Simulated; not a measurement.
# Ga46SiO72 at 2 levels of theory: results, times and hardware

The system is a supercell of composition Ga46SiO72 with a charge of −2 per cell. A run at the HSE06 level (119 atoms, 1×1×1 shifted k mesh) took 53 s, on one NVIDIA GB200 GPU and 8 threads of an Arm Neoverse V2.

Cell: 119 atoms, edges of 12.277, 9.142 and 11.621 Å, angles of 90°, 103.7° and 90°, 10.65 Å³ per atom. Single point with forces, populations and analysis of states, run with an electronic-structure code. Settings: plane waves to 420 eV with PAW; a 1×1×1 shifted k mesh; no spin polarisation; symmetry off. HSE06 took 53 s on one NVIDIA GB200 GPU and 8 threads of an Arm Neoverse V2. Result: gap 3.90 eV, largest force 0.439 eV/Å.

Starting cell: 119 atoms, edges of 12.277, 9.142 and 11.621 Å, angles of 90°, 103.7° and 90°, 10.65 Å³ per atom. Its atoms' positions may differ from those above. Relaxation of the atoms, computed with an electronic-structure code. Further output: populations. Settings: plane waves to 420 eV with PAW; a 1×1×1 shifted k mesh; no spin polarisation; symmetry off. PBEsol took 8.7 s on one NVIDIA GB200 GPU and 8 threads of an Arm Neoverse V2. Result: gap 2.19 eV.

The HSE06 run was launched with `dft run in.yaml --threads 8 --pin off --max-ram 118750MiB --runs-dir r --events-out ev --progress --plain --backend cuda --devices 0, --max-vram 170GiB`.

Times are wall-clock times, each measured once on a host shared with other jobs, which makes it rough. Other jobs may have used the GPU too. The program was a development build of December 2026, and later builds may differ in speed. Gaps lie between the cell's highest filled and lowest empty level on the k mesh. The results hold for the settings shown, and need not be converged.
